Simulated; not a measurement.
# The cost of calculations on GaO2

GaO2 has 3 atoms, and is taken here with a charge of +1 and with spin multiplicity 3, which need not be its ground state. A run at the CCSDT(Q)/cc-pVDZ level (55 basis functions) finished in 72 s, on 1 thread of an Arm Neoverse V1.

Neighbour distances: Ga–O 1.69 Å. Single points, run with an electronic-structure code.

| Method | Basis | Energy (hartree) | Correlation energy (hartree) | Wall time | Hardware | Notes |
| --- | --- | --- | --- | --- | --- | --- |
| PBE | cc-pVDZ (55 functions) | −2074.35331 | – | 8.0 s | 1 thread, Arm Neoverse V1 | unrestricted |
| r²SCAN | cc-pVDZ (55 functions) | −2074.71011 | – | 28 s | 1 thread, Arm Neoverse V1 | unrestricted; also forces |
| HF | cc-pVDZ (55 functions) | −2072.55065 | – | 3.5 s | 1 thread, Arm Neoverse V1 | unrestricted |
| B3LYP | cc-pVDZ (55 functions) | −2074.83533 | – | 9.0 s | 1 thread, Arm Neoverse V1 | unrestricted |
| BHLYP | cc-pVDZ (55 functions) | −2074.70453 | – | 7.0 s | 1 thread, Arm Neoverse V1 | unrestricted |
| HSE06 | cc-pVDZ (55 functions) | −2074.37311 | – | 9.5 s | 1 thread, Arm Neoverse V1 | unrestricted |
| B2PLYP | cc-pVDZ (55 functions) | −2074.25772 | – | 9.0 s | 1 thread, Arm Neoverse V1 | 16 frozen orbitals; unrestricted |
| MP2 | cc-pVDZ (55 functions) | −2072.87395 | −0.33096 | 13 s | 1 thread, Arm Neoverse V1 | 16 frozen orbitals; restricted open-shell |
| RPA@PBE | cc-pVDZ (55 functions) | −2073.06153 | −0.72722 | 15 s | 1 thread, Arm Neoverse V1 | 16 frozen orbitals; unrestricted |
| CCSD(T) | cc-pVDZ (55 functions) | −2072.90655 | −0.35590 | 17 s | 1 thread, Arm Neoverse V1 | 16 frozen orbitals; unrestricted |
| CCSD(T) | def2-TZVPP (110 functions) | −2073.10652 | −0.46138 | 20 s | 1 × NVIDIA H100 + 2 threads, AMD EPYC 7R13 (Zen 3) | 16 frozen orbitals; restricted open-shell |
| CCSDT(Q) | cc-pVDZ (55 functions) | −2072.91113 | −0.36047 | 72 s | 1 thread, Arm Neoverse V1 | 16 frozen orbitals; unrestricted |

No ratio to PBE/cc-pVDZ is drawn for the higher levels, because of different hardware or settings or searches for a lower state. CCSDT(Q)/cc-pVDZ lies 4.58 millihartree below CCSD(T)/cc-pVDZ.

The CCSDT(Q)/cc-pVDZ run was launched with `dft run in.yaml --threads 1 --pin off --events-out ev --progress --plain --max-ram 2393MiB`.

Times are wall-clock times, each measured once on a shared host, where other jobs can slow it. Other jobs may have used the GPU too. The program was a development build of December 2026, and later builds may differ in speed. Unless noted, its times include a search for a lower state from other starts. Results belong to these settings; their convergence is not shown here.
